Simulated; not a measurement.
GeSiNH6 at 3 levels of theory: results, times and hardware

GeSiNH6 (SMILES [NH2+]=[SiH][GeH3]) has 9 atoms, and is taken here with a charge of +1 and with spin multiplicity 1. A run at the CCSD(T)/def2-TZVP level (152 basis functions) finished in 9.9 s, on 2 threads of an Intel Xeon 6975P-C (Granite Rapids). Every run below took under a minute.

Neighbour distances include: Ge–Si 2.40 Å, Si–N 1.66 Å, Ge–H 1.53 Å, Si–H 1.48 Å. Single points, computed with an electronic-structure code. Each run used 2 threads of an Intel Xeon 6975P-C (Granite Rapids).

Method   Basis                       Energy (hartree)  Correlation energy (hartree)  HOMO–LUMO gap (eV)  Wall time  Notes
PBE0     def2-TZVPD (188 functions)  −2424.18361       –                             6.49                2.9 s      also forces
CCSD(T)  def2-TZVP (152 functions)   −2422.66306       −0.61523                      –                   9.9 s      15 frozen orbitals

No ratio is drawn from the two times, since the runs differ in settings.

Another geometry was used too. Neighbour distances include: Ge–Si 2.37 Å, Si–N 1.68 Å, Ge–H 1.49 Å, Si–H 1.46 Å. Single point, run with an electronic-structure code. Settings: def2-SVP (94 functions); no search from other starts. r²SCAN-D4 took 0.70 s on 2 threads of an Intel Xeon 6975P-C (Granite Rapids). Result: energy −2424.13517 hartree, HOMO–LUMO gap 4.92 eV.

The CCSD(T)/def2-TZVP run was launched with:
    dft run input.yaml --threads 2 --pin off --max-ram 4350MiB --events-out events.jsonl --progress --plain --runs-dir runs

Times are wall-clock times, each measured once on a host shared with other jobs, which makes it rough. The times of the program are those of a development build of December 2026. Unless noted, its times include a search for a lower state from other starts. Results belong to these settings; their convergence is not shown here.
